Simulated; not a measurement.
Timings for C2H8BNO: PBE, CCSD(T) and more

C2H8BNO (SMILES CBOCN) has 13 atoms, and is taken here as neutral and with spin multiplicity 1. A run at the CCSD(T)/def2-TZVPP level (267 basis functions) took 2.9 min, on 4 threads of an Arm Neoverse V2.

Neighbour distances include: C–O 1.42 Å, B–O 1.35 Å, C–N 1.43 Å, B–C 1.56 Å. Single points, run with an electronic-structure code. Hardware for each run: 4 threads of an Arm Neoverse V2.

Method     Basis                       Energy (hartree)  Correlation energy (hartree)  HOMO–LUMO gap (eV)  Dipole (D)  Wall time  Notes
PBE-D4     def2-TZVPP (267 functions)  −235.68894        –                             5.26                2.10        2.0 s      also forces
r²SCAN-D4  def2-TZVPP (267 functions)  −235.85179        –                             5.96                2.08        3.8 s      also forces
B3LYP-D4   def2-TZVPP (267 functions)  −236.01458        –                             7.27                2.13        3.3 s      also forces
PBE0-D4    def2-TZVPP (267 functions)  −235.71351        –                             7.76                –           2.0 s
ωB97X-V    def2-TZVPP (267 functions)  −235.91716        –                             12.41               –           6.0 s
B2PLYP     def2-TZVPP (267 functions)  −235.79264        –                             –                   –           4.3 s      5 frozen orbitals
MP2        def2-QZVPP (525 functions)  −235.50454        −0.96377                      –                   –           22 s       5 frozen orbitals
CCSD(T)    def2-TZVPP (267 functions)  −235.50811        −0.97890                      –                   –           2.9 min    5 frozen orbitals

On like hardware and at like settings, r²SCAN-D4/def2-TZVPP took about 1.8 times as long as PBE-D4/def2-TZVPP, and B3LYP-D4/def2-TZVPP about 1.6 times. No ratio to PBE-D4/def2-TZVPP is drawn for the other higher levels, since the runs differ in settings.

The CCSD(T)/def2-TZVPP run was launched with:
    dft run in.yaml --threads 4 --pin off --events-out ev --progress --plain --max-ram 10444MiB

Times are wall-clock times, each measured once on a host shared with other jobs, which makes it rough. The times of the program are those of a development build of December 2026. Unless noted, its times include a search for a lower state from other starts. The results hold for the settings shown, and need not be converged.
